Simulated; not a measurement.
Timings for KBi2: PBE, CCSD(T) and more

KBi2 has 3 atoms, and is taken here as neutral and with spin multiplicity 2. A run at the CCSD(T)/def2-TZVPP level (133 basis functions) took 43 s, on 4 threads of an Intel Xeon at 2.7 GHz, building on an earlier run.

Neighbour distances: Bi–Bi 2.75 Å, K–Bi 3.48 to 3.50 Å. Single points, computed with an electronic-structure code. Settings: unrestricted; no search from other starts; core potential; started from an earlier run. Hardware for each run: 4 threads of an Intel Xeon at 2.7 GHz.

Method     Basis                       Energy (hartree)  Correlation energy (hartree)  Dipole (D)  Wall time  Notes
PBE-D4     def2-TZVP (133 functions)   −1029.11571       –                             –           2.9 s
r²SCAN-D4  def2-TZVP (133 functions)   −1029.43593       –                             9.53        9.0 s      also forces
B3LYP-D4   def2-TZVP (133 functions)   −1029.43789       –                             –           8.5 s
HSE06-D4   def2-TZVP (133 functions)   −1029.09816       –                             –           11 s
PBE0-D4    def2-TZVP (133 functions)   −1029.10712       –                             –           9.0 s
PBE-QIDH   def2-TZVP (133 functions)   −1028.55320       –                             –           8.5 s      13 frozen orbitals
MP2        def2-TZVP (133 functions)   −1027.34442       −0.98372                      –           4.7 s      13 frozen orbitals
RPA@PBE    def2-TZVP (133 functions)   −1027.60576       −1.29852                      –           6.5 s      13 frozen orbitals
CCSD(T)    def2-TZVPP (133 functions)  −1027.32964       −0.96894                      –           43 s       13 frozen orbitals

No ratio to PBE-D4/def2-TZVP is drawn for the higher levels, because of different settings or a start from an earlier run. ⟨S²⟩ of the unrestricted determinant reaches 1.51, against 0.75 for a pure spin state.

The CCSD(T)/def2-TZVPP run was launched with:
    dft run in.yaml --threads 4 --pin off --events-out ev --progress --plain --max-ram 3916MiB

Times are wall-clock times, each measured once on a shared host, where other jobs can slow it. The times of the program are those of a development build of December 2026. The results hold for the settings shown, and need not be converged.
